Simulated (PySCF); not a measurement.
# How long does B3LYP take for GeSi3H10S?

GeSi3H10S (SMILES [SiH3]S[SiH2][SiH2][GeH3]) has 15 atoms, and is taken here as neutral and with spin multiplicity 1. A TDDFT calculation at the B3LYP/def2-SVPD level (217 basis functions) needed 66 s in PySCF, on 1 thread of an Arm Neoverse N1.

Neighbour distances include: Ge–Si 2.38 Å, Si–S 2.15 to 2.16 Å, Si–Si 2.35 Å, Ge–H 1.54 Å. TDDFT calculation with polarisability, computed with PySCF 2.14.0 (with in-house routines). Settings: def2-SVPD (217 functions); density fitting; continuum solvent, chloroform. B3LYP (6 singlets) took 66 s on 1 thread of an Arm Neoverse N1. Result: lowest singlet excitation 5.25 eV, HOMO–LUMO gap 6.22 eV.

The geometry is the same as above. NMR calculation, computed with PySCF 2.14.0 (with in-house routines). Settings: pcSseg-1 (187 functions); density fitting; continuum solvent, water. PBE0 took 51 s on 1 thread of an Arm Neoverse N1. Result: mean H shielding 27.04 ppm, HOMO–LUMO gap 6.77 eV.

Each time is the wall time of a single run on a shared host, where other jobs can slow it. The results hold for the settings shown, and need not be converged.
